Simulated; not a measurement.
# BaH5O3Cl: results and run times by method

The system is a crystal of composition BaH5O3Cl. A run at the r²SCAN level (20 atoms, 5×5×2 k mesh) took 38 s, on 1 thread of an Arm Neoverse V2.

Cell: 20 atoms, space group P4/nmm, edges of 4.560, 4.560 and 11.687 Å, angles of 90°, 12.15 Å³ per atom. Single points with forces, stress, populations and field gradients, computed with an electronic-structure code. Settings: a 5×5×2 k mesh; no spin polarisation. Each one ran with 1 thread of an Arm Neoverse V2.
- PBE (plane waves to 420 eV with PAW): 18 s; gap 4.98 eV, pressure 0.1 GPa, largest force 0.135 eV/Å
- r²SCAN (plane waves to 500 eV with PAW): 38 s; gap 5.53 eV, pressure −2.0 GPa, largest force 0.494 eV/Å

No ratio is drawn from the two times, since the runs differ in settings.

The r²SCAN run was launched with `dft run input.yaml --threads 1 --pin off --max-ram 2560MiB --backend cpu --events-out ev --progress --plain --runs-dir out`.

Each time is the wall time of a single run on a host shared with other jobs, which makes it rough. The program was a development build of December 2026, and later builds may differ in speed. Gaps are read on the k mesh, which can miss the band edges. Results belong to these settings; their convergence is not shown here.
